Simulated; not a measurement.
# Timings for Al3F9: PBE, RPA@PBE and more

Al3F9 has 12 atoms, and is taken here as neutral and with spin multiplicity 1. A run at the RPA@PBE/def2-SVP level (180 basis functions) finished in 2.5 s, on 4 threads of an Intel Xeon 6975P-C (Granite Rapids), building on an earlier run.

Neighbour distances: Al–F 1.64 to 1.79 Å. Single points, run with an electronic-structure code. Settings: no search from other starts. Each one ran with 4 threads of an Intel Xeon 6975P-C (Granite Rapids).

| Method | Basis | Energy (hartree) | Correlation energy (hartree) | HOMO–LUMO gap (eV) | Wall time | Notes |
| --- | --- | --- | --- | --- | --- | --- |
| PBE-D4 | def2-SVP (180 functions) | −1624.48460 | – | 7.28 | 1.1 s | started from an earlier run |
| r²SCAN-D4 | def2-TZVP (390 functions) | −1626.72029 | – | 8.43 | 6.0 s | started from an earlier run |
| HF | 6-31G (120 functions) | −1621.24739 | – | 18.67 | 0.70 s |  |
| B3LYP-D4 | 6-31G (120 functions) | −1626.43244 | – | 9.00 | 1.3 s |  |
| PBE0-D4 | def2-SVP (180 functions) | −1624.56040 | – | 10.35 | 1.9 s | started from an earlier run |
| MP2 | def2-SVP (180 functions) | −1622.44644 | −1.85286 | – | 1.8 s | 24 frozen orbitals; started from an earlier run |
| RPA@PBE | def2-SVP (180 functions) | −1623.13376 | −2.65308 | – | 2.5 s | 24 frozen orbitals; started from an earlier run |

No ratio to PBE-D4/def2-SVP is drawn for the higher levels, because of different settings or a start from an earlier run.

The RPA@PBE/def2-SVP run was launched with `dft run in.yaml --threads 4 --pin off --events-out ev --progress --plain --max-ram 6963MiB`.

Each time is the wall time of a single run on a host shared with other jobs, which makes it rough. The program was a development build of December 2026, and later builds may differ in speed. Results belong to these settings; their convergence is not shown here.
